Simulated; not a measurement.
Timings for Si2H4OCl: HF and r²SCAN

Si2H4OCl (SMILES O[SiH+][SiH2]Cl) has 8 atoms, and is taken here with a charge of +1 and with spin multiplicity 1. A run at the r²SCAN-D4/def2-SVP level (88 basis functions) needed 5.1 s, on 1 thread of an AMD EPYC (Zen 3).

Neighbour distances include: Si–Cl 1.99 Å, Si–Si 2.38 Å, Si–O 1.58 Å, Si–H 1.46 to 1.47 Å. Single points, run with an electronic-structure code. Hardware for each run: 1 thread of an AMD EPYC (Zen 3).

Method     Basis                    Energy (hartree)  HOMO–LUMO gap (eV)  Wall time  Notes
r²SCAN-D4  def2-SVP (88 functions)  −1116.07537       3.60                5.1 s      no search from other starts
HF         STO-3G (36 functions)    −1101.81846       –                   0.53 s

No ratio is drawn from the two times, since the runs differ in settings.

The r²SCAN-D4/def2-SVP run was launched with:
    dft run input.yaml --threads 1 --pin off --max-ram 2610MiB --events-out events.jsonl --progress --plain --runs-dir runs

Times are wall-clock times, each measured once on a shared host, where other jobs can slow it. The program was a development build of December 2026, and later builds may differ in speed. Unless noted, its times include a search for a lower state from other starts. The results hold for the settings shown, and need not be converged.
